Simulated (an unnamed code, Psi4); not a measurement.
# Timings for CH4OS: PW86PBE, CCSD(T) and more

CH4OS (SMILES C[SH]=O) has 7 atoms, and is taken here as neutral and with spin multiplicity 1. A run at the CCSD(T)/def2-SVP level (66 basis functions) took 8.1 s in Psi4, on 1 thread of an Intel Xeon 6975P-C (Granite Rapids).

Neighbour distances: S–O 1.46 Å, C–S 1.85 Å, S–H 1.42 Å, C–H 1.08 to 1.09 Å. Single points, computed with Psi4 1.11.

| Method | Basis | Energy (hartree) | Correlation energy (hartree) | HOMO–LUMO gap (eV) | Dipole (D) | Wall time | Hardware | Notes |
| --- | --- | --- | --- | --- | --- | --- | --- | --- |
| PW86PBE | 6-31+G** (81 functions) | −515.03323 | – | 4.51 | 3.59 | 3.9 s | 1 thread, AMD EPYC 9R45 (Zen 5) | sfX2C; density fitting; Cartesian functions |
| HF | STO-3G (23 functions) | −506.54633 | – | 15.93 | 3.38 | 1.8 s | 1 thread, AMD EPYC 7R43 (Zen 3) |  |
| ωB97X-D3 | cc-pVTZ-DK (150 functions) | −513.62226 | – | 11.15 | 3.58 | 47 s | 1 thread, AMD EPYC 7R43 (Zen 3) |  |
| B2PLYP | 6-31G (39 functions) | −513.36529 | – | – | – | 7.2 s | 1 thread, AMD EPYC 7R43 (Zen 3) | 7 frozen orbitals; density fitting for correlation |
| CCSD(T) | def2-SVP (66 functions) | −512.80371 | −0.51945 | – | – | 8.1 s | 1 thread, Intel Xeon 6975P-C (Granite Rapids) | 7 frozen orbitals |

No ratio to PW86PBE/6-31+G** is drawn for ωB97X-D3/cc-pVTZ-DK, B2PLYP/6-31G or CCSD(T)/def2-SVP, since the runs differ in hardware and settings.

Neighbour distances: S–O 1.46 Å, C–S 1.85 Å, S–H 1.42 Å, C–H 1.08 to 1.09 Å. Single point, run with the unnamed code. Settings: def2-SVP (66 functions); no search from other starts. r²SCAN-D4 result: energy −513.55223 hartree.

The CCSD(T)/def2-SVP run was launched with `python run.py`.

Times are wall-clock times, each measured once on a host shared with other jobs, which makes it rough. The results hold for the settings shown, and need not be converged.
